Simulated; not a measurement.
# Timings for CH7AsB: r²SCAN, CCSD(T) and more

CH7AsB (SMILES CB[AsH3+]) has 10 atoms, and is taken here with a charge of +1 and with spin multiplicity 1. A run at the CCSD(T)/def2-TZVP level (152 basis functions) finished in 35 s, on 2 threads of an Arm Neoverse V1. Every run below took under a minute.

Neighbour distances include: B–As 2.10 Å, B–C 1.52 Å, As–H 1.51 Å, C–H 1.10 to 1.13 Å. Single points, run with an electronic-structure code. Hardware for each run: 2 threads of an Arm Neoverse V1.

| Method | Basis | Energy (hartree) | Correlation energy (hartree) | HOMO–LUMO gap (eV) | Wall time | Notes |
| --- | --- | --- | --- | --- | --- | --- |
| PBE0 | def2-TZVPD (191 functions) | −2302.40255 | – | 6.98 | 6.0 s | also forces |
| CCSD(T) | def2-TZVP (152 functions) | −2301.17209 | −0.59149 | – | 35 s | 11 frozen orbitals |

No ratio is drawn from the two times, since the runs differ in settings.

Another geometry was used too. Neighbour distances include: B–As 2.04 Å, B–C 1.53 Å, As–H 1.47 to 1.48 Å, C–H 1.09 to 1.10 Å. Single point, run with an electronic-structure code. Settings: def2-SVP (95 functions); no search from other starts. r²SCAN-D4 took 1.7 s on 2 threads of an Arm Neoverse V1. Result: energy −2302.36311 hartree.

The CCSD(T)/def2-TZVP run was launched with `dft run input.yaml --threads 2 --pin off --max-ram 4350MiB --events-out events.jsonl --progress --plain --runs-dir runs`.

Times are wall-clock times, each measured once on a host shared with other jobs, which makes it rough. The times of the program are those of a development build of December 2026. Unless noted, its times include a search for a lower state from other starts. Results belong to these settings; their convergence is not shown here.
